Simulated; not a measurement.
# How long does PBE0 take for C26H16F6O8S4?

C26H16F6O8S4 has 60 atoms, and is taken here with a charge of +1 and with spin multiplicity 2. A run at the PBE0-D4/def2-SVP level (712 basis functions) took 25 s, on one NVIDIA H100 GPU and 4 threads of an AMD EPYC 7R13 (Zen 3). Every run below took under a minute.

Neighbour distances include: C–S 1.73 to 1.75 Å, C–F 1.35 Å, C–O 1.35 to 1.43 Å, C–C 1.38 to 1.52 Å. Single points, computed with an electronic-structure code. Settings: def2-SVP (712 functions); unrestricted; no search from other starts; density fitting. Each one ran with one NVIDIA H100 GPU and 4 threads of an AMD EPYC 7R13 (Zen 3).
- PBE-D4 (started from an earlier run): 13 s; energy −3788.65275 hartree
- PBE0-D4: 25 s; energy −3788.79197 hartree

No ratio is drawn from the two times, since the runs differ in settings.

The PBE0-D4 run was launched with `dft run in.yaml --threads 4 --pin off --events-out ev --progress --plain --max-ram 41984MiB --backend cuda --devices 0, --max-vram 37GiB`.

Each time is the wall time of a single run on a host shared with other jobs, which makes it rough. Other jobs may have used the GPU too. The times of the program are those of a development build of December 2026. The results hold for the settings shown, and need not be converged.
